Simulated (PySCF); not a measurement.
# How long does PBE0 take for C4H5FNO?

C4H5FNO (SMILES C[n+]1ccoc1F) has 12 atoms, and is taken here with a charge of +1 and with spin multiplicity 1. A TDDFT calculation at the PBE0/def2-SVPD level (186 basis functions) finished in 51 s in PySCF, on 1 thread of an AMD EPYC. Every run below took under five minutes.

Neighbour distances include: C–F 1.29 Å, C–O 1.30 to 1.35 Å, C–N 1.32 to 1.44 Å, C–C 1.35 Å. TDDFT calculations with polarisability, computed with PySCF 2.14.0 (with in-house routines). Settings: density fitting. Hardware for each run: 1 thread of an AMD EPYC.

| Method | Basis | Lowest singlet excitation (eV) | HOMO–LUMO gap (eV) | Wall time | Notes |
| --- | --- | --- | --- | --- | --- |
| B97-D | pcJ-1 (239 functions) | 6.30 | 5.01 | 81 s | 1 singlet; Tamm–Dancoff |
| PBE0 | def2-SVPD (186 functions) | 6.32 | 7.12 | 51 s | 6 singlets and 2 triplets |

No ratio is drawn from the two times, since the runs differ in settings.

Each time is the wall time of a single run on a host shared with other jobs, which makes it rough. The results hold for the settings shown, and need not be converged.
